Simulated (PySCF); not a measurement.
# What mPW1PW91 and PBE0 cost for C4H10BO3

C4H10BO3 (SMILES CCO[BH-]1OCCO1) has 18 atoms, and is taken here with a charge of −1 and with spin multiplicity 1. An NMR calculation at the PBE0/pcSseg-1 level (186 basis functions) took 55 s in PySCF, on 1 thread of an Arm Neoverse N1.

Neighbour distances include: C–O 1.38 Å, B–O 1.48 to 1.51 Å, C–C 1.53 to 1.55 Å, C–H 1.09 to 1.11 Å. NMR calculations with fields on a grid, computed with PySCF 2.14.0 (with in-house routines). Settings: density fitting. Each one ran with 1 thread of an Arm Neoverse N1.
- PBE0 (pcSseg-1, 186 functions; also field gradients): 55 s; mean C shielding 131.2 ppm, mean H shielding 28.82 ppm, HOMO–LUMO gap 7.10 eV
- mPW1PW91 (6-31G*, 132 functions): 34 s; mean C shielding 142.8 ppm, mean H shielding 29.58 ppm, HOMO–LUMO gap 8.52 eV

No ratio is drawn from the two times, since the runs differ in settings.

Times are wall-clock times, each measured once on a shared host, where other jobs can slow it. The results hold for the settings shown, and need not be converged.
